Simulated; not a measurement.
# Timings for K8MgZn7F24: PBEsol and r²SCAN

The system is a periodic cell of composition K8MgZn7F24. A run at the r²SCAN level (40 atoms, 1×1×1 shifted k mesh) finished in 15 s, on 7 threads of an Arm Neoverse V2. Every run below took under a minute.

Starting cell: 40 atoms, edges of 8.090 Å, angles of 90°, 13.24 Å³ per atom. Relaxation of the atoms and part of the cell, computed with an electronic-structure code. Further output: populations. Settings: plane waves to 420 eV with PAW; a 1×1×1 shifted k mesh; no spin polarisation; symmetry off. PBEsol took 17 s on 7 threads of an Arm Neoverse V2. Result: relaxed volume 13.24 Å³/atom, gap 5.04 eV.

Another cell: 40 atoms, edges of 8.091 Å, angles of 90°, 13.24 Å³ per atom. Single point with forces, populations and analysis of states, computed with an electronic-structure code. Settings: plane waves to 500 eV with PAW; a 1×1×1 shifted k mesh; no spin polarisation; symmetry off. r²SCAN took 15 s on 7 threads of an Arm Neoverse V2. Result: gap 5.94 eV, largest force 0.050 eV/Å.

The r²SCAN run was launched with `dft run in.yaml --threads 7 --pin off --max-ram 13300MiB --runs-dir r --events-out ev --progress --plain`.

Times are wall-clock times, each measured once on a host shared with other jobs, which makes it rough. The times of the program are those of a development build of December 2026. Gaps are read on the k mesh, which can miss the band edges. The 1×1×1 mesh is coarse, and a denser one would cost more. The results hold for the settings shown, and need not be converged.
